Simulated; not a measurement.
# C5H7PSSi at 2 levels of theory: results, times and hardware

C5H7PSSi (SMILES [SiH3]c1ccpc(S)c1) has 15 atoms, and is taken here as neutral and with spin multiplicity 1. A run at the r²SCAN-D4/def2-SVP level (159 basis functions) took 9.0 s, on 2 threads of an Intel Xeon at 2.5 GHz (Skylake/Cascade Lake). Every run below took under ten seconds.

Neighbour distances include: C–S 1.77 Å, C–P 1.73 to 1.75 Å, Si–C 1.89 Å, C–C 1.38 to 1.39 Å. Single points, computed with an electronic-structure code. Each run used 2 threads of an Intel Xeon at 2.5 GHz (Skylake/Cascade Lake).

| Method | Basis | Energy (hartree) | HOMO–LUMO gap (eV) | Wall time | Notes |
| --- | --- | --- | --- | --- | --- |
| r²SCAN-D4 | def2-SVP (159 functions) | −1223.10693 | 3.20 | 9.0 s | no search from other starts |
| HF | STO-3G (59 functions) | −1206.76923 | – | 1.9 s |  |

No cost ratio is given, since the runs differ in settings.

The r²SCAN-D4/def2-SVP run was launched with `dft run input.yaml --threads 2 --pin off --max-ram 5220MiB --events-out events.jsonl --progress --plain --runs-dir runs`.

Each time is the wall time of a single run on a shared host, where other jobs can slow it. The times of the program are those of a development build of December 2026. Unless noted, its times include a search for a lower state from other starts. Results belong to these settings; their convergence is not shown here.
